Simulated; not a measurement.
# The cost of calculations on SiH3Cl2

SiH3Cl2 has 6 atoms, and is taken here as neutral and with spin multiplicity 2. A geometry optimisation at the B3LYP-D4/def2-SVP level (69 basis functions) took 45 s, on 2 threads of an Intel Xeon Platinum 8488C (Sapphire Rapids).

Neighbour distances at the start: Si–Cl 2.11 Å, Si–H 1.49 Å. No bond of normal length joins SiH3Cl and Cl, which come within 3.24 Å. Geometry optimisation, run with an electronic-structure code. Settings: def2-SVP (69 functions); unrestricted. B3LYP-D4 took 45 s on 2 threads of an Intel Xeon Platinum 8488C (Sapphire Rapids). Result: energy −1211.34190 hartree, dipole 2.08 D.

Neighbour distances at the start: Si–Cl 2.12 Å, Si–H 1.50 Å. No bond of normal length joins SiH3Cl and Cl, which come within 3.24 Å. Geometry optimisation, run with an electronic-structure code. Settings: 6-31G* (63 functions); unrestricted. PBE took 81 s on 1 thread of an Arm Neoverse V2. Result: energy −1211.08089 hartree, dipole 3.63 D.

The B3LYP-D4/def2-SVP run was launched with `dft run input.yaml --threads 2 --pin off --max-ram 3072MiB --backend cpu --events-out ev --progress --plain --runs-dir out`.

Times are wall-clock times, each measured once on a host shared with other jobs, which makes it rough. The program was a development build of December 2026, and later builds may differ in speed. Unless noted, its times include a search for a lower state from other starts. The results hold for the settings shown, and need not be converged.
